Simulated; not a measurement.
# C5H10B2O: results and run times by method

C5H10B2O (SMILES BOB(C#CC)CC) has 18 atoms, and is taken here as neutral and with spin multiplicity 1. A run at the CCSD(T)/def2-SVP level (162 basis functions) took 61 s, on 4 threads of an Arm Neoverse V1.

Neighbour distances include: B–O 1.33 to 1.35 Å, C–C 1.22 to 1.53 Å, B–C 1.53 to 1.58 Å, C–H 1.10 to 1.11 Å. Single points, computed with an electronic-structure code. Each one ran with 4 threads of an Arm Neoverse V1.
- MP2 (def2-TZVPP, 388 functions; 8 frozen orbitals): 13 s; energy −320.81182 hartree, correlation energy −1.24620 hartree
- CCSD(T) (def2-SVP, 162 functions; 8 frozen orbitals): 61 s; energy −320.34128 hartree, correlation energy −1.13020 hartree

No cost ratio is given, since the runs differ in settings.

Another geometry was used too. Neighbour distances include: B–O 1.29 to 1.31 Å, C–C 1.21 to 1.53 Å, B–C 1.53 to 1.61 Å, C–H 1.09 Å. Single point, run with an electronic-structure code. Settings: def2-SVP (162 functions); no search from other starts. r²SCAN-D4 took 2.1 s on 4 threads of an Arm Neoverse V1. Result: energy −321.07115 hartree.

The CCSD(T)/def2-SVP run was launched with `dft run input.yaml --threads 4 --pin off --max-ram 7830MiB --events-out events.jsonl --progress --plain --runs-dir runs`.

Each time is the wall time of a single run on a shared host, where other jobs can slow it. The program was a development build of December 2026, and later builds may differ in speed. Unless noted, its times include a search for a lower state from other starts. The results hold for the settings shown, and need not be converged.
